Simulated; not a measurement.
# C3H11SbSi at 3 levels of theory: results, times and hardware

C3H11SbSi has 16 atoms, and is taken here as neutral and with spin multiplicity 3, which need not be its ground state. A run at the PBE0-D4/def2-TZVP level (246 basis functions) took 45 s, on 4 threads of an Intel Xeon at 2.5 GHz. Every run below took under a minute.

Neighbour distances: Si–Sb 2.61 Å, Si–C 1.89 Å, Sb–H 1.73 Å, C–H 1.10 Å. Single points, computed with an electronic-structure code. Settings: def2-TZVP (246 functions); unrestricted; no search from other starts; core potential. Hardware for each run: 4 threads of an Intel Xeon at 2.5 GHz.

| Method | Energy (hartree) | Wall time | Notes |
| --- | --- | --- | --- |
| PBE-D4 | −650.28555 | 24 s | started from an earlier run |
| r²SCAN-D4 | −650.60014 | 47 s | started from an earlier run |
| PBE0-D4 | −650.34897 | 45 s |  |

No ratio to PBE-D4 is drawn for r²SCAN-D4 or PBE0-D4, because of different settings or a start from an earlier run.

The PBE0-D4 run was launched with `dft run in.yaml --threads 4 --pin off --events-out ev --progress --plain --max-ram 4787MiB`.

Each time is the wall time of a single run on a host shared with other jobs, which makes it rough. The program was a development build of December 2026, and later builds may differ in speed. Results belong to these settings; their convergence is not shown here.
